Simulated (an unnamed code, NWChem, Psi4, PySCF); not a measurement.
Timings for C3H7F: PBE, CCSD(T) and more

C3H7F (SMILES CC(C)F) has 11 atoms, and is taken here as neutral and with spin multiplicity 1. A run at the CCSD(T)/cc-pVDZ level (91 basis functions) took 33 s in the unnamed code, on 1 thread of an Arm Neoverse V1.

Neighbour distances: C–F 1.40 Å, C–C 1.51 Å, C–H 1.09 to 1.10 Å. Single points, run with the unnamed code. Settings: cc-pVDZ (91 functions). Hardware for each run: 1 thread of an Arm Neoverse V1.

Method   Energy (hartree)  Correlation energy (hartree)  HOMO–LUMO gap (eV)  Wall time  Notes
PBE      −218.11301        –                             8.27                7.2 s
revPBE   −218.30974        –                             8.34                7.5 s
r²SCAN   −218.26687        –                             9.38                14 s
HF       −217.13390        –                             17.91               3.3 s
B3LYP    −218.38614        –                             10.28               8.4 s
HSE06    −218.13206        –                             10.12               8.4 s
ωB97M-V  −218.27971        –                             14.96               75 s
B2PLYP   −218.16500        –                             –                   12 s       4 frozen orbitals
MP2      −217.75258        −0.61868                      –                   3.9 s      4 frozen orbitals
RPA@PBE  −218.10530        −1.00143                      –                   12 s       4 frozen orbitals
CCSD(T)  −217.81639        −0.68249                      –                   33 s       4 frozen orbitals

At the same numerical settings on the same kind of machine, B2PLYP took about 1.7 times as long as PBE, MP2 about 0.54 times and RPA@PBE about 1.7 times. A ratio under one can come from fewer iterations or a quieter host. No ratio to PBE is drawn for CCSD(T), since the runs differ in settings. MP2 gives 91 % of the correlation energy of CCSD(T).

The geometry is the same as above. Single points, computed with Psi4 1.11. Settings: cc-pVDZ (91 functions).

Method   Energy (hartree)  Correlation energy (hartree)  HOMO–LUMO gap (eV)  Dipole (D)  Hardware                                               Notes
PBE      −218.11301        –                             8.27                1.59        1 thread, AMD EPYC 9R45 (Zen 5)                        also forces
r²SCAN   −218.26688        –                             9.38                1.73        1 thread, Intel Xeon 6975P-C (Granite Rapids)
HF       −217.13390        –                             17.91               2.09        1 thread, Intel Xeon Platinum 8259CL (Cascade Lake)    also forces
ωB97M-V  −218.27970        –                             14.96               1.74        1 thread, Intel Xeon Platinum 8488C (Sapphire Rapids)
B2PLYP   −218.16498        –                             –                   –           1 thread, AMD EPYC 7R43 (Zen 3)                        4 frozen orbitals; density fitting for correlation
MP2      −217.75258        −0.61868                      –                   –           1 thread, Intel Xeon Platinum 8259CL (Cascade Lake)    4 frozen orbitals
MP3      −217.79145        −0.65755                      –                   –           1 thread, AMD EPYC 7R43 (Zen 3)                        4 frozen orbitals
CCSD     −217.80018        −0.66628                      –                   –           1 thread, Intel Xeon Platinum 8259CL (Cascade Lake)    4 frozen orbitals

MP2 gives 93 % of the correlation energy of CCSD.

The geometry is the same as above. Single points, run with PySCF 2.14.0. Settings: cc-pVDZ (91 functions). Each run used 1 thread of an Intel Xeon at 2.7 GHz.

Method   Energy (hartree)  Correlation energy (hartree)  HOMO–LUMO gap (eV)  Dipole (D)  Notes
PBE      −218.11301        –                             8.27                1.59
r²SCAN   −218.26686        –                             9.38                1.73
PBE0     −218.14346        –                             10.90               1.76
B2PLYP   −218.16500        –                             –                   –           4 frozen orbitals
CCSD(T)  −217.81639        −0.68249                      –                   –           4 frozen orbitals

The geometry is the same as above. Single points, computed with NWChem 7.3.0. Settings: cc-pVDZ (91 functions).

Method  Energy (hartree)  HOMO–LUMO gap (eV)  Dipole (D)  Hardware                                               Notes
BLYP    −218.28742        –                   –           1 thread, Intel Xeon Platinum 8488C (Sapphire Rapids)  also forces
r²SCAN  −218.26686        9.38                1.73        1 thread, Intel Xeon Platinum 8488C (Sapphire Rapids)  also forces
PBE0    −218.14346        10.90               1.76        1 thread, Intel Xeon Platinum 8488C (Sapphire Rapids)  also forces
B2PLYP  −218.16500        –                   –           1 thread, AMD EPYC 9R14 (Zen 4)                        4 frozen orbitals

The CCSD(T) (unnamed code) run was launched with:
    dft run run.yaml --threads 1 --pin off --max-ram 3480MiB --events-out events.jsonl --progress --plain --runs-dir runs

Times are wall-clock times, each measured once on a shared host, where other jobs can slow it. The times of the unnamed code are those of a development build of December 2026. Unless noted, its times include a search for a lower state from other starts. Results belong to these settings; their convergence is not shown here.
